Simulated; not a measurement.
# C3H5FO2 at 11 levels of theory: results, times and hardware

C3H5FO2 (SMILES OC=COCF) has 11 atoms, and is taken here as neutral and with spin multiplicity 1. A run at the CCSD(T)/def2-TZVPP level (256 basis functions) finished in 4.5 min, on 4 threads of an Arm Neoverse V1.

Neighbour distances include: C–F 1.35 Å, C–O 1.35 to 1.39 Å, C–C 1.33 Å, O–H 0.97 Å. Single points, computed with an electronic-structure code. Each run used 4 threads of an Arm Neoverse V1.

| Method | Basis | Energy (hartree) | Correlation energy (hartree) | HOMO–LUMO gap (eV) | Dipole (D) | Wall time | Notes |
| --- | --- | --- | --- | --- | --- | --- | --- |
| BLYP-D4 | def2-TZVPP (256 functions) | −367.66499 | – | 4.98 | – | 2.0 s |  |
| revPBE-D4 | def2-TZVPP (256 functions) | −367.63783 | – | 5.03 | – | 1.9 s |  |
| B97M-V | def2-TZVPP (256 functions) | −367.64778 | – | 5.58 | – | 9.5 s |  |
| r²SCAN-D4 | def2-TZVPP (256 functions) | −367.54710 | – | 5.46 | 1.86 | 4.6 s | also forces |
| HSE06-D4 | def2-TZVPP (256 functions) | −367.32303 | – | 6.47 | – | 3.1 s |  |
| PBE0-D4 | def2-TZVPP (256 functions) | −367.34055 | – | 7.26 | – | 2.7 s |  |
| r²SCANh-D4 | def2-TZVPP (256 functions) | −367.52613 | – | 6.30 | – | 4.8 s |  |
| PBE-QIDH | def2-TZVPP (256 functions) | −367.28090 | – | – | – | 6.0 s | 6 frozen orbitals |
| MP2 | def2-QZVPP (492 functions) | −367.10693 | −1.30015 | – | – | 29 s | 6 frozen orbitals |
| RPA@PBE | def2-TZVPP (256 functions) | −367.59580 | −1.87675 | – | – | 6.0 s | 6 frozen orbitals |
| CCSD(T) | def2-TZVPP (256 functions) | −367.06872 | −1.27872 | – | – | 4.5 min | 6 frozen orbitals |

On like hardware and at like settings, PBE-QIDH/def2-TZVPP took about 3.0 times as long as BLYP-D4/def2-TZVPP, RPA@PBE/def2-TZVPP about 3.0 times and CCSD(T)/def2-TZVPP about 130 times. No ratio to BLYP-D4/def2-TZVPP is drawn for r²SCAN-D4/def2-TZVPP or MP2/def2-QZVPP, since the runs differ in settings.

The CCSD(T)/def2-TZVPP run was launched with `dft run in.yaml --threads 4 --pin off --events-out ev --progress --plain --max-ram 10444MiB`.

Times are wall-clock times, each measured once on a shared host, where other jobs can slow it. The times of the program are those of a development build of December 2026. Unless noted, its times include a search for a lower state from other starts. Results belong to these settings; their convergence is not shown here.
